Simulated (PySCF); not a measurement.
# C3H10OSSi2: results and run times by method

C3H10OSSi2 (SMILES CS(=O)C1[SiH2]C[SiH2]1) has 17 atoms, and is taken here as neutral and with spin multiplicity 1. An NMR calculation at the PBE0/pcSseg-1 level (190 basis functions) needed 28 s in PySCF, on 1 thread of an Arm Neoverse V2. Every run below took under a minute.

Neighbour distances include: S–O 1.47 Å, C–S 1.83 to 1.85 Å, Si–C 1.91 to 1.93 Å, Si–H 1.46 Å. NMR calculations with field gradients, run with PySCF 2.14.0 (with in-house routines). Settings: pcSseg-1 (190 functions); density fitting. Each one ran with 1 thread of an Arm Neoverse V2.

| Method | Mean C shielding (ppm) | Mean H shielding (ppm) | HOMO–LUMO gap (eV) | Wall time |
| --- | --- | --- | --- | --- |
| PBE0 | 157.6 | 28.57 | 6.15 | 28 s |
| WP04 | 143.0 | 29.20 | 5.68 | 28 s |

No cost ratio is given, since the runs differ in settings.

Each time is the wall time of a single run on a host shared with other jobs, which makes it rough. Results belong to these settings; their convergence is not shown here.
